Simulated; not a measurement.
How long does CCSD(T) take for AlCl3?

AlCl3 has 4 atoms, and is taken here with a charge of −1 and with spin multiplicity 2. A run at the CCSD(T)/def2-TZVP level (148 basis functions) took 35 s, on 1 thread of an Intel Xeon 6975P-C (Granite Rapids). Every run below took under a minute.

Neighbour distances: Al–Cl 2.20 Å. Single points, run with an electronic-structure code. Settings: def2-TZVP (148 functions); unrestricted. Each run used 1 thread of an Intel Xeon 6975P-C (Granite Rapids).

Method   Energy (hartree)  Correlation energy (hartree)  Wall time  Notes
BLYP     −1623.33078       –                             3.9 s
PBE      −1622.63945       –                             3.3 s
r²SCAN   −1623.23142       –                             7.2 s
HF       −1620.72763       –                             3.6 s
B3LYP    −1623.40630       –                             5.4 s
PBE0-D4  −1622.78075       –                             5.4 s
ωB97M-V  −1623.25896       –                             14 s
B2PLYP   −1622.83441       –                             6.6 s      20 frozen orbitals
MP2      −1621.35008       −0.62244                      3.6 s      20 frozen orbitals
RPA@PBE  −1621.71341       −1.03389                      4.5 s      20 frozen orbitals
CCSD(T)  −1621.42946       −0.70182                      35 s       20 frozen orbitals

No ratio to PBE is drawn for the higher levels, because of different settings or searches for a lower state. MP2 gives 89 % of the correlation energy of CCSD(T).

The CCSD(T) run was launched with:
    dft run run.yaml --threads 1 --pin off --max-ram 3480MiB --events-out events.jsonl --progress --plain --runs-dir runs

Times are wall-clock times, each measured once on a shared host, where other jobs can slow it. The times of the program are those of a development build of December 2026. Unless noted, its times include a search for a lower state from other starts. Results belong to these settings; their convergence is not shown here.
